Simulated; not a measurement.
# How long does CCSD(T) take for C2HSe?

C2HSe has 4 atoms, and is taken here as neutral and with spin multiplicity 2. A run at the CCSD(T)/def2-TZVPP level (124 basis functions) took 50 s, on 2 threads of an Arm Neoverse V2. Every run below took under a minute.

Neighbour distances: C–Se 1.87 to 2.06 Å, C–C 1.32 Å, C–H 1.08 Å. Single points, computed with an electronic-structure code. Settings: def2-TZVPP (124 functions); unrestricted. Hardware for each run: 2 threads of an Arm Neoverse V2.

| Method | Energy (hartree) | Correlation energy (hartree) | Wall time | Notes |
| --- | --- | --- | --- | --- |
| PBE-D4 | −2477.79766 | – | 2.5 s |  |
| r²SCAN-D4 | −2478.19392 | – | 7.0 s |  |
| B3LYP-D4 | −2478.29081 | – | 3.2 s |  |
| PBE0-D4 | −2477.87267 | – | 3.0 s |  |
| ωB97M-V | −2478.08894 | – | 12 s |  |
| CCSD(T) | −2476.64441 | −0.58894 | 50 s | 11 frozen orbitals |

No ratio to PBE-D4 is drawn for the higher levels, because of different settings or searches for a lower state.

The CCSD(T) run was launched with `dft run in.yaml --threads 2 --pin off --events-out ev --progress --plain --max-ram 4352MiB`.

Times are wall-clock times, each measured once on a shared host, where other jobs can slow it. The program was a development build of December 2026, and later builds may differ in speed. Unless noted, its times include a search for a lower state from other starts. Results belong to these settings; their convergence is not shown here.
